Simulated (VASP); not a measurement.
How long does r²SCAN take for Zn?

The system is a crystal of composition Zn. A relaxation of cell and atoms at the r²SCAN level (2 atoms, 6×6×6 k mesh) finished in 29 min in VASP, with 1 MPI rank on an AMD EPYC (Zen 5).

Starting cell: 2 atoms, space group R-3m, edges of 3.720 Å, angles of 54.5°, 15.86 Å³ per atom. Relaxations of cell and atoms, computed with VASP 6.6.1. Settings: a 6×6×6 k mesh; no spin polarisation.

Method  Basis             Relaxed volume (Å³/atom)  Gap (eV)  Wall time  Hardware
PBE     PAW (Zn), 600 eV  15.31                     none      5.4 min    1 MPI rank, AMD EPYC 9R45 (Zen 5)
PBEsol  PAW (Zn), 600 eV  14.50                     none      6.5 min    1 MPI rank, Intel Xeon
r²SCAN  PAW (Zn), 550 eV  14.43                     none      29 min     1 MPI rank, AMD EPYC (Zen 5)

No ratio to PBE is drawn for r²SCAN, since the runs differ in hardware and settings. The time of r²SCAN includes a first relaxation with PBE, which took 4.6 min.

Each step of the r²SCAN run was launched with:
    mpirun -np 1 vasp_std > vasp.out

Each time is the wall time of a single run on a shared host, where other jobs can slow it. The results hold for the settings shown, and need not be converged.
